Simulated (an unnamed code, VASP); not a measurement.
# How long does HSE06 take for K8Ta8CO24?

The system is a supercell of composition K8Ta8CO24 with a charge of −1 per cell. A run at the HSE06 level (41 atoms, 1×1×1 shifted k mesh) finished in 49 s in the unnamed code, on one NVIDIA H100 GPU and 4 threads of an AMD EPYC 7R13 (Zen 3).

Cell: 41 atoms, edges of 7.971 Å, angles of 90°, 12.35 Å³ per atom. Single point with forces, populations and analysis of states, computed with the unnamed code. Settings: plane waves to 420 eV with PAW; a 1×1×1 shifted k mesh; spin-polarised; symmetry off. HSE06 took 49 s on one NVIDIA H100 GPU and 4 threads of an AMD EPYC 7R13 (Zen 3). Result: gap 1.65 eV, largest force 0.512 eV/Å, net moment 1.00 μB.

The forces show that the atoms are well away from equilibrium.

Cell: 41 atoms, edges of 7.971 Å, angles of 90°, 12.35 Å³ per atom. Its atoms' positions may differ from those above. Single point with forces, stress and populations, run with VASP 6.6.1. Settings: plane waves to 520 eV with PAW (C, K_sv, O, Ta_pv); a 1×1×1 shifted k mesh; spin-polarised; symmetry off; PBEsol. Result: largest force 0.299 eV/Å, net moment 0.99 μB.

The HSE06 run was launched with `dft run in.yaml --threads 4 --pin off --max-ram 42750MiB --runs-dir r --events-out ev --progress --plain --backend cuda --devices 0, --max-vram 37GiB`.

Each time is the wall time of a single run on a shared host, where other jobs can slow it. Other jobs may have used the GPU too. The unnamed code was a development build of December 2026, and later builds may differ in speed. With spin, its times can include a search for a lower state. Gaps lie between the cell's highest filled and lowest empty level on the k mesh. The 1×1×1 mesh is coarse, and a denser one would cost more. Results belong to these settings; their convergence is not shown here.
